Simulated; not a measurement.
# How long does PBE0 take for CH3NOTe?

CH3NOTe (SMILES N=CO[TeH]) has 7 atoms, and is taken here as neutral and with spin multiplicity 1. A geometry optimisation at the PBE0-D4/def2-SVP level (83 basis functions) needed 11 s, on 2 threads of an Intel Xeon Platinum 8488C (Sapphire Rapids).

Neighbour distances at the start include: Te–O 2.02 Å, C–O 1.33 Å, C–N 1.24 Å, Te–H 1.65 Å. Geometry optimisations, computed with an electronic-structure code. Settings: def2-SVP (83 functions); core potential.
- PBE-D4: 16 s on 1 thread of an Intel Xeon at 2.7 GHz; energy −437.54545 hartree, dipole 2.57 D
- PBE0-D4: 11 s on 2 threads of an Intel Xeon Platinum 8488C (Sapphire Rapids); energy −437.55615 hartree, dipole 2.80 D

No cost ratio is given, since the runs differ in hardware and settings.

The PBE0-D4 run was launched with `dft run input.yaml --threads 2 --pin off --max-ram 3072MiB --backend cpu --events-out ev --progress --plain --runs-dir out`.

Times are wall-clock times, each measured once on a host shared with other jobs, which makes it rough. The times of the program are those of a development build of December 2026. Unless noted, its times include a search for a lower state from other starts. Results belong to these settings; their convergence is not shown here.
